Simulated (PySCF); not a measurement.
# C4H9PSe at 2 levels of theory: results, times and hardware

C4H9PSe (SMILES CC1CP1(C)=[Se]) has 15 atoms, and is taken here as neutral and with spin multiplicity 1. An NMR calculation at the PBE0/pcSseg-1 level (178 basis functions) finished in 20 s in PySCF, on 1 thread of an Arm Neoverse V2.

Neighbour distances: P–Se 2.10 Å, C–P 1.82 to 1.84 Å, C–C 1.51 to 1.54 Å, C–H 1.08 to 1.09 Å. NMR calculations, run with PySCF 2.14.0 (with in-house routines). Settings: density fitting. Hardware for each run: 1 thread of an Arm Neoverse V2.
- B97-D (def2-SVP, 151 functions; also field gradients and a triplet excitation): 25 s; mean C shielding 168.6 ppm, mean H shielding 30.55 ppm, HOMO–LUMO gap 4.10 eV
- PBE0 (pcSseg-1, 178 functions): 20 s; mean C shielding 163.8 ppm, mean H shielding 30.27 ppm, HOMO–LUMO gap 6.06 eV

No ratio is drawn from the two times, since the runs differ in settings.

Times are wall-clock times, each measured once on a shared host, where other jobs can slow it. Results belong to these settings; their convergence is not shown here.
